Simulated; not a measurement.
# C2H6Cl2InN at 8 levels of theory: results, times and hardware

C2H6Cl2InN has 12 atoms, and is taken here with a charge of +1 and with spin multiplicity 2. A run at the CCSD(T)/def2-TZVPP level (311 basis functions) finished in 31 s, on one NVIDIA H100 GPU and 2 threads of an AMD EPYC 7R13 (Zen 3). Every run below took under a minute.

Neighbour distances: In–Cl 2.31 Å, In–N 1.98 Å, C–N 1.44 Å, C–H 1.09 to 1.10 Å. Single points, run with an electronic-structure code. Settings: unrestricted; core potential. Each run used one NVIDIA H100 GPU and 2 threads of an AMD EPYC 7R13 (Zen 3).

| Method | Basis | Energy (hartree) | Correlation energy (hartree) | Wall time | Notes |
| --- | --- | --- | --- | --- | --- |
| PBE-D4 | def2-TZVPP (311 functions) | −1244.44008 | – | 4.3 s |  |
| r²SCAN-D4 | def2-TZVPP (311 functions) | −1244.91905 | – | 4.7 s |  |
| B3LYP-D4 | def2-TZVPP (311 functions) | −1245.09565 | – | 2.8 s |  |
| PBE0-D4 | def2-TZVPP (311 functions) | −1244.52686 | – | 2.8 s |  |
| ωB97M-V | def2-TZVPP (311 functions) | −1244.81495 | – | 4.2 s |  |
| B2PLYP | def2-TZVPP (311 functions) | −1244.38599 | – | 4.9 s | 17 frozen orbitals |
| MP2 | def2-QZVPP (573 functions) | −1243.25902 | −1.42119 | 9.1 s | 17 frozen orbitals |
| CCSD(T) | def2-TZVPP (311 functions) | −1243.07382 | −1.26962 | 31 s | 17 frozen orbitals |

No ratio to PBE-D4/def2-TZVPP is drawn for the higher levels, because of different settings or searches for a lower state.

The CCSD(T)/def2-TZVPP run was launched with `dft run in.yaml --threads 2 --pin off --events-out ev --progress --plain --max-ram 22528MiB --backend cuda --devices 0, --max-vram 18GiB`.

Each time is the wall time of a single run on a host shared with other jobs, which makes it rough. Other jobs may have used the GPU too. The times of the program are those of a development build of December 2026. Unless noted, its times include a search for a lower state from other starts. Results belong to these settings; their convergence is not shown here.
